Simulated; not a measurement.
# C4H2 at 3 levels of theory: results, times and hardware

C4H2 has 6 atoms, and is taken here as neutral and with spin multiplicity 3, which need not be its ground state. A run at the RPA@PBE/6-31++G** level (84 basis functions) took 8.0 s, on 2 threads of an Arm Neoverse V1. Every run below took under ten seconds.

Neighbour distances: C–C 1.39 to 1.87 Å, C–H 1.08 Å. Single points, run with an electronic-structure code. Settings: unrestricted. Each one ran with 2 threads of an Arm Neoverse V1.
- LC-ωPBE (def2-TZVPD, 166 functions; density fitting): 7.0 s; energy −153.19478 hartree
- PBE-QIDH (def2-mTZVP, 82 functions; 4 frozen orbitals; also forces): 7.0 s; energy −153.04726 hartree

No ratio is drawn from the two times, since the runs differ in settings. ⟨S²⟩ of the unrestricted determinant reaches 2.15, against 2.00 for a pure spin state.

Another geometry was used too. Neighbour distances: C–C 1.28 to 1.67 Å, C–H 1.12 to 1.19 Å. The geometry need not be a minimum. Single point, run with an electronic-structure code. Settings: 6-31++G** (84 functions); restricted open-shell. RPA@PBE (4 frozen orbitals) took 8.0 s on 2 threads of an Arm Neoverse V1. Result: energy −153.01684 hartree, correlation energy −0.79226 hartree.

The RPA@PBE/6-31++G** run was launched with `dft run in.yaml --threads 2 --pin off --events-out ev --progress --plain --max-ram 4352MiB`.

Times are wall-clock times, each measured once on a shared host, where other jobs can slow it. The program was a development build of December 2026, and later builds may differ in speed. Unless noted, its times include a search for a lower state from other starts. The results hold for the settings shown, and need not be converged.
